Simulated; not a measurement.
# How long does CCSD(T) take for PHSe?

PHSe has 3 atoms, and is taken here as neutral and with spin multiplicity 3, which need not be its ground state. A run at the CCSD(T)/def2-QZVPP level (189 basis functions) took 6.6 min, on 1 thread of an Arm Neoverse V2. Every run below took under ten minutes.

Neighbour distances: P–Se 2.22 Å, Se–H 1.47 Å. Single points, computed with an electronic-structure code.

| Method | Basis | Energy (hartree) | Correlation energy (hartree) | Wall time | Hardware | Notes |
| --- | --- | --- | --- | --- | --- | --- |
| BLYP | def2-QZVPP (189 functions) | −2743.57929 | – | 4.2 s | 1 thread, Arm Neoverse V2 | unrestricted |
| PBE | def2-QZVPP (189 functions) | −2743.02107 | – | 4.5 s | 1 thread, Arm Neoverse V2 | unrestricted |
| B97M-V | def2-QZVPP (189 functions) | −2743.00179 | – | 19 s | 1 thread, Arm Neoverse V2 | unrestricted |
| r²SCAN | def2-QZVPP (189 functions) | −2743.49840 | – | 11 s | 1 thread, Arm Neoverse V2 | unrestricted |
| HF | def2-QZVPP (189 functions) | −2741.21721 | – | 6.0 s | 1 thread, Arm Neoverse V2 | unrestricted |
| B3LYP | def2-QZVPP (189 functions) | −2743.59094 | – | 7.5 s | 1 thread, Arm Neoverse V2 | unrestricted |
| PBE0 | def2-QZVPP (189 functions) | −2743.12148 | – | 7.5 s | 1 thread, Arm Neoverse V2 | unrestricted |
| ωB97M-V | def2-QZVPP (189 functions) | −2743.36922 | – | 22 s | 1 thread, Arm Neoverse V2 | unrestricted |
| B2PLYP | def2-QZVPP (189 functions) | −2742.99829 | – | 13 s | 1 thread, Arm Neoverse V2 | 19 frozen orbitals; unrestricted |
| CCSD(T) | def2-TZVPP (104 functions) | −2741.46511 | −0.31264 | 4.3 s | 1 × NVIDIA H100 + 2 threads, AMD EPYC 7R13 (Zen 3) | 19 frozen orbitals; restricted open-shell |
| CCSD(T) | def2-QZVPP (189 functions) | −2741.54412 | −0.33448 | 6.6 min | 1 thread, Arm Neoverse V2 | 19 frozen orbitals; restricted open-shell |

No ratio to PBE/def2-QZVPP is drawn for the higher levels, because of different hardware or settings or searches for a lower state.

The CCSD(T)/def2-QZVPP run was launched with `dft run in.yaml --threads 1 --pin off --events-out ev --progress --plain --max-ram 2393MiB`.

Times are wall-clock times, each measured once on a shared host, where other jobs can slow it. Other jobs may have used the GPU too. The times of the program are those of a development build of December 2026. Unless noted, its times include a search for a lower state from other starts. The results hold for the settings shown, and need not be converged.
